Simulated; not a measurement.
# Timings for InAl15N15: PBE, HSE06 and more

The system is a supercell of composition InAl15N15. A run at the HSE06 level (31 atoms, 1×1×1 shifted k mesh) needed 21 s, on one NVIDIA H100 GPU and 2 threads of an AMD EPYC 7R13 (Zen 3). Every run below took under a minute.

Cell: 31 atoms, edges of 6.260, 6.260 and 10.035 Å, angles of 90°, 90° and 120°, 10.98 Å³ per atom. Single points with forces, computed with an electronic-structure code. Settings: spin-polarised; total moment held. Each one ran with one NVIDIA H100 GPU and 2 threads of an AMD EPYC 7R13 (Zen 3).
- LDA (plane waves to 420 eV with PAW (an earlier set); 1×1×1 shifted mesh): 10 s; gap 0.50 eV, largest force 0.204 eV/Å, net moment 1.00 μB
- PBE (plane waves to 420 eV with PAW (an earlier set); 2×2×2 shifted mesh): 11 s; no gap, largest force 0.787 eV/Å, net moment 1.00 μB
- r²SCAN (plane waves to 500 eV with PAW (an earlier set); 1×1×1 shifted mesh): 8.8 s; gap 1.24 eV, largest force 0.179 eV/Å, net moment 1.00 μB
- HSE06 (plane waves to 420 eV with PAW (an earlier set); 1×1×1 shifted mesh): 21 s; gap 1.75 eV, largest force 0.334 eV/Å, net moment 1.00 μB

No ratio to PBE is drawn for r²SCAN or HSE06, since the runs differ in settings. From LDA to HSE06 the gap goes from 0.50 to 1.75 eV. At one k point in this cell, the results of HSE06 may be off.

Times are wall-clock times, each measured once on a host shared with other jobs, which makes it rough. Other jobs may have used the GPU too. The program was a development build of December 2026, and later builds may differ in speed. With spin, its times can include a search for a lower state. Gaps lie between the cell's highest filled and lowest empty level on the k mesh. The 1×1×1 and 2×2×2 meshes are coarse, and a denser one would cost more. The results hold for the settings shown, and need not be converged.
